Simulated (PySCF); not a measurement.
# CH11Ge3N at 2 levels of theory: results, times and hardware

CH11Ge3N (SMILES C[NH][GeH]([GeH3])[GeH3]) has 16 atoms, and is taken here as neutral and with spin multiplicity 1. An NMR calculation at the PBE0/pcSseg-1 level (212 basis functions) finished in 74 s in PySCF, on 1 thread of an Arm Neoverse N1. Every run below took under five minutes.

Neighbour distances include: Ge–Ge 2.42 to 2.45 Å, Ge–N 1.84 Å, C–N 1.44 Å, Ge–H 1.54 to 1.55 Å. NMR calculations, computed with PySCF 2.14.0 (with in-house routines). Settings: pcSseg-1 (212 functions); density fitting. Each one ran with 1 thread of an Arm Neoverse N1.

| Method | Mean C shielding (ppm) | Mean H shielding (ppm) | HOMO–LUMO gap (eV) | Wall time | Notes |
| --- | --- | --- | --- | --- | --- |
| KT3 | 144.4 | 28.32 | 4.38 | 84 s |  |
| PBE0 | 148.3 | 28.17 | 6.35 | 74 s | continuum solvent, dichloromethane |

No ratio is drawn from the two times, since the runs differ in settings.

Each time is the wall time of a single run on a shared host, where other jobs can slow it. Results belong to these settings; their convergence is not shown here.
